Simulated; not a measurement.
Timings for C2H5Si: PBE, CCSD(T) and more

C2H5Si has 8 atoms, and is taken here with a charge of +1 and with spin multiplicity 1. A run at the CCSD(T)/def2-TZVPP level (174 basis functions) needed 23 s, on 2 threads of an Arm Neoverse V1. Every run below took under a minute.

Neighbour distances: Si–C 1.75 Å, C–C 1.21 Å, Si–H 1.47 Å, C–H 1.07 Å. No bond of normal length joins C2H3Si, H and H, which come within 0.78 Å. Single points, computed with an electronic-structure code. Settings: def2-TZVPP (174 functions). Each run used 2 threads of an Arm Neoverse V1.

Method     Energy (hartree)  Correlation energy (hartree)  HOMO–LUMO gap (eV)  Wall time  Notes
PBE-D4     −368.08005        –                             –                   1.6 s
r²SCAN-D4  −368.25975        –                             –                   3.2 s
B3LYP-D4   −368.37502        –                             –                   2.2 s
PBE0-D4    −368.11350        –                             6.18                2.1 s
ωB97M-V    −368.27218        –                             –                   7.5 s
CCSD(T)    −367.71725        −0.48122                      –                   23 s       7 frozen orbitals

At the same numerical settings on the same kind of machine, r²SCAN-D4 took about 1.9 times as long as PBE-D4, ωB97M-V about 4.6 times and CCSD(T) about 14 times.

The CCSD(T) run was launched with:
    dft run in.yaml --threads 2 --pin off --events-out ev --progress --plain --max-ram 4352MiB

Each time is the wall time of a single run on a host shared with other jobs, which makes it rough. The times of the program are those of a development build of December 2026. Unless noted, its times include a search for a lower state from other starts. Results belong to these settings; their convergence is not shown here.
